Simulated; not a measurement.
How long does PBE0 take for C2H9AlO2Si?

C2H9AlO2Si (SMILES C[O][Al]([CH3])[O][SiH3]) has 15 atoms, and is taken here as neutral and with spin multiplicity 3, which need not be its ground state. A run at the PBE0/def2-SVPD level (206 basis functions) took 53 s, on 4 threads of an Arm Neoverse V1. Every run below took under a minute.

Neighbour distances include: Si–O 1.64 Å, Al–O 1.69 to 1.70 Å, Al–C 1.93 Å, C–O 1.39 Å. Single point, run with an electronic-structure code. Settings: def2-SVPD (206 functions); unrestricted. PBE0 took 53 s on 4 threads of an Arm Neoverse V1. Result: energy −763.08468 hartree.

Another geometry was used too. Neighbour distances include: Si–O 1.63 Å, Al–O 1.65 to 1.69 Å, Al–C 1.99 Å, C–O 1.40 Å. Single point, computed with an electronic-structure code. Settings: def2-SVP (137 functions); unrestricted; no search from other starts. r²SCAN-D4 took 5.1 s on 4 threads of an Arm Neoverse V1. Result: energy −763.39021 hartree.

The PBE0/def2-SVPD run was launched with:
    dft run input.yaml --threads 4 --pin off --max-ram 7830MiB --events-out events.jsonl --progress --plain --runs-dir runs

Each time is the wall time of a single run on a host shared with other jobs, which makes it rough. The times of the program are those of a development build of December 2026. Unless noted, its times include a search for a lower state from other starts. The results hold for the settings shown, and need not be converged.
